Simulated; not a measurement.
# The cost of calculations on SiH6SeO

SiH6SeO has 9 atoms, and is taken here as neutral and with spin multiplicity 1. A run at the CCSD(T)/def2-TZVPP level (205 basis functions) needed 78 s, on 4 threads of an Arm Neoverse V1.

Neighbour distances: Si–Se 2.29 Å, Se–H 1.47 Å, Si–H 1.48 Å, O–H 0.96 to 0.97 Å. No bond of normal length joins SiH4Se and H2O, which come within 2.64 Å. The geometry need not be a minimum. Single points, computed with an electronic-structure code. Each one ran with 4 threads of an Arm Neoverse V1.

| Method | Basis | Energy (hartree) | Correlation energy (hartree) | HOMO–LUMO gap (eV) | Wall time | Notes |
| --- | --- | --- | --- | --- | --- | --- |
| BLYP-D4 | def2-TZVPP (205 functions) | −2769.96281 | – | – | 1.8 s |  |
| PBE-D4 | def2-TZVPP (205 functions) | −2769.34486 | – | – | 1.6 s |  |
| B97M-V | def2-TZVPP (205 functions) | −2769.40363 | – | – | 6.5 s |  |
| r²SCAN-D4 | def2-TZVPP (205 functions) | −2769.86454 | – | – | 3.1 s |  |
| HF | STO-3G (38 functions) | −2736.46697 | – | – | 0.15 s |  |
| B3LYP-D4 | def2-TZVPP (205 functions) | −2770.01728 | – | – | 2.1 s |  |
| PBE0-D4 | def2-TZVPP (205 functions) | −2769.45518 | – | 7.14 | 2.3 s |  |
| ωB97M-V | def2-TZVPP (205 functions) | −2769.74343 | – | – | 7.0 s |  |
| PBE-QIDH | def2-TZVPP (205 functions) | −2769.04117 | – | – | 4.3 s | 15 frozen orbitals |
| MP2 | def2-QZVPP (396 functions) | −2768.26949 | −1.00916 | – | 16 s | 15 frozen orbitals |
| RPA@PBE | def2-TZVPP (205 functions) | −2768.25948 | −1.10578 | – | 3.9 s | 15 frozen orbitals |
| CCSD(T) | def2-TZVPP (205 functions) | −2767.93285 | −0.73296 | – | 78 s | 15 frozen orbitals |

With matching settings and hardware, PBE-QIDH/def2-TZVPP took about 2.8 times as long as PBE-D4/def2-TZVPP, RPA@PBE/def2-TZVPP about 2.5 times and CCSD(T)/def2-TZVPP about 50 times. No ratio to PBE-D4/def2-TZVPP is drawn for MP2/def2-QZVPP, since the runs differ in settings.

The CCSD(T)/def2-TZVPP run was launched with `dft run in.yaml --threads 4 --pin off --events-out ev --progress --plain --max-ram 9574MiB`.

Times are wall-clock times, each measured once on a shared host, where other jobs can slow it. The program was a development build of December 2026, and later builds may differ in speed. Unless noted, its times include a search for a lower state from other starts. Results belong to these settings; their convergence is not shown here.
